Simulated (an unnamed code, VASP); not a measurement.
# What PBE and r²SCAN cost for LiInSn

The system is a crystal of composition LiInSn. A run at the r²SCAN level (3 atoms, 9×9×9 k mesh) took 5.7 min in VASP, with 1 MPI rank on an Intel Xeon Platinum 8488C (Sapphire Rapids).

Starting cell: 3 atoms, space group F-43m, edges of 4.721 Å, angles of 60°, 24.80 Å³ per atom. Relaxation of cell and atoms, computed with the unnamed code. Settings: plane waves to 420 eV with PAW; a 12×12×12 k mesh; no spin polarisation; PBE. Result: relaxed volume 26.13 Å³/atom, no gap.

Another cell: 3 atoms, space group F-43m, edges of 4.683 Å, angles of 60°, 24.21 Å³ per atom. Single point, run with VASP 6.6.1. Settings: plane waves to 830 eV with PAW (In_d, Li_sv, Sn_d); a 9×9×9 k mesh; no spin polarisation. r²SCAN took 5.7 min with 1 MPI rank on an Intel Xeon Platinum 8488C (Sapphire Rapids). Result: no gap, pressure 1.7 GPa.

The time of r²SCAN includes a first step with PBE, which took 83 s.

Each step of the r²SCAN run was launched with `mpirun -np 1 vasp_std > vasp.out`.

Times are wall-clock times, each measured once on a host shared with other jobs, which makes it rough. The unnamed code was a development build of December 2026. Results belong to these settings; their convergence is not shown here.
